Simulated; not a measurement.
# How long does CCSD(T) take for C3H3B?

C3H3B (SMILES B=CC#C) has 7 atoms, and is taken here as neutral and with spin multiplicity 1. A run at the CCSD(T)/def2-TZVPP level (166 basis functions) took 30 s, on 2 threads of an Intel Xeon Platinum 8259CL (Cascade Lake). Every run below took under a minute.

Neighbour distances: C–C 1.20 to 1.41 Å, B–C 1.39 Å, C–H 1.06 to 1.09 Å, B–H 1.17 Å. Single points, computed with an electronic-structure code. Settings: def2-TZVPP (166 functions). Each one ran with 2 threads of an Intel Xeon Platinum 8259CL (Cascade Lake).
- PBE-D4: 2.1 s; energy −140.68443 hartree
- r²SCAN-D4: 2.9 s; energy −140.78774 hartree
- B3LYP-D4: 3.5 s; energy −140.89820 hartree
- PBE0-D4: 3.2 s; energy −140.69629 hartree, HOMO–LUMO gap 4.43 eV
- ωB97M-V: 6.5 s; energy −140.81815 hartree
- CCSD(T) (4 frozen orbitals): 30 s; energy −140.54710 hartree, correlation energy −0.59704 hartree

With matching settings and hardware, r²SCAN-D4 took about 1.4 times as long as PBE-D4, ωB97M-V about 3.1 times and CCSD(T) about 14 times.

The CCSD(T) run was launched with `dft run in.yaml --threads 2 --pin off --events-out ev --progress --plain --max-ram 4352MiB`.

Times are wall-clock times, each measured once on a host shared with other jobs, which makes it rough. The times of the program are those of a development build of December 2026. Unless noted, its times include a search for a lower state from other starts. The results hold for the settings shown, and need not be converged.
